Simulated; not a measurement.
# How long does CAM-B3LYP take for SiPH5O?

SiPH5O has 8 atoms, and is taken here as neutral and with spin multiplicity 1. A geometry optimisation at the CAM-B3LYP/6-31G* level (63 basis functions) took 27 s, on 1 thread of an Arm Neoverse V2.

Neighbour distances at the start include: Si–P 2.65 Å, P–O 1.61 Å, Si–O 1.60 Å, P–H 1.39 to 1.48 Å. Geometry optimisations, run with an electronic-structure code.
- PBE-D4 (def2-SVP, 75 functions): 6.5 s on 2 threads of an AMD EPYC 7B13 (Zen 3); energy −708.43706 hartree, dipole 0.34 D
- HF (def2-SVP, 75 functions; unrestricted): 32 s on 1 thread of an Arm Neoverse V1; energy −707.21722 hartree, dipole 0.30 D
- CAM-B3LYP (6-31G*, 63 functions): 27 s on 1 thread of an Arm Neoverse V2; energy −709.03746 hartree, dipole 0.30 D

No ratio to PBE-D4/def2-SVP is drawn for CAM-B3LYP/6-31G*, since the runs differ in hardware and settings.

The CAM-B3LYP/6-31G* run was launched with `dft run input.yaml --threads 1 --pin off --max-ram 2048MiB --backend cpu --events-out ev --progress --plain --runs-dir out`.

Times are wall-clock times, each measured once on a host shared with other jobs, which makes it rough. The times of the program are those of a development build of December 2026. Unless noted, its times include a search for a lower state from other starts. The results hold for the settings shown, and need not be converged.
